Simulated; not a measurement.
# How long does CCSDTQ take for GeAsH2?

GeAsH2 has 4 atoms, and is taken here with a charge of +1 and with spin multiplicity 1. A run at the CCSDTQ/cc-pVDZ level (64 basis functions) finished in 14 s, on one NVIDIA H100 GPU and 2 threads of an AMD EPYC 7R13 (Zen 3).

Neighbour distances: Ge–As 2.29 Å, As–H 1.50 Å. Single points, computed with an electronic-structure code.

| Method | Basis | Energy (hartree) | Correlation energy (hartree) | Wall time | Hardware | Notes |
| --- | --- | --- | --- | --- | --- | --- |
| PBE | cc-pVTZ (114 functions) | −4313.18594 | – | 10 s | 1 thread, AMD EPYC 7R13 (Zen 3) | unrestricted |
| r²SCAN | cc-pVTZ (114 functions) | −4313.80998 | – | 18 s | 1 thread, AMD EPYC 7R13 (Zen 3) | unrestricted; also forces |
| HF | cc-pVTZ (114 functions) | −4310.51299 | – | 18 s | 1 thread, AMD EPYC 7R13 (Zen 3) | unrestricted |
| B3LYP | cc-pVTZ (114 functions) | −4313.92846 | – | 6.0 s | 1 thread, AMD EPYC 7R13 (Zen 3) | unrestricted |
| PBE0 | cc-pVTZ (114 functions) | −4313.29853 | – | 7.5 s | 1 thread, AMD EPYC 7R13 (Zen 3) | unrestricted; also forces |
| r²SCANh | cc-pVTZ (114 functions) | −4313.79542 | – | 13 s | 1 thread, AMD EPYC 7R13 (Zen 3) | unrestricted |
| B2PLYP | cc-pVTZ (114 functions) | −4313.01047 | – | 16 s | 1 thread, AMD EPYC 7R13 (Zen 3) | 28 frozen orbitals; unrestricted |
| RPA@PBE | cc-pVTZ (114 functions) | −4310.87702 | −0.41065 | 16 s | 1 thread, AMD EPYC 7R13 (Zen 3) | 28 frozen orbitals; unrestricted |
| CCSD(T) | cc-pVTZ (114 functions) | −4310.76487 | −0.25437 | 12 s | 1 thread, AMD EPYC 7R13 (Zen 3) | 28 frozen orbitals; also forces |
| CCSDT(Q) | cc-pVTZ (114 functions) | −4310.76705 | −0.25406 | 23 s | 1 × NVIDIA H100 + 2 threads, AMD EPYC 7R13 (Zen 3) | 28 frozen orbitals; unrestricted |
| CCSDTQ | cc-pVDZ (64 functions) | −4310.58079 | −0.21649 | 14 s | 1 × NVIDIA H100 + 2 threads, AMD EPYC 7R13 (Zen 3) | 28 frozen orbitals |

No ratio to PBE/cc-pVTZ is drawn for the higher levels, because of different hardware or settings or searches for a lower state. ⟨S²⟩ of the unrestricted determinant reaches 0.37, against 0.00 for a pure spin state. The T1 diagnostic reaches 0.082, so coupled cluster is less dependable here than usual.

The CCSDTQ/cc-pVDZ run was launched with `dft run in.yaml --threads 2 --pin off --events-out ev --progress --plain --max-ram 24576MiB --backend cuda --devices 0, --max-vram 18GiB`.

Each time is the wall time of a single run on a shared host, where other jobs can slow it. Other jobs may have used the GPU too. The program was a development build of December 2026, and later builds may differ in speed. Unless noted, its times include a search for a lower state from other starts. The results hold for the settings shown, and need not be converged.
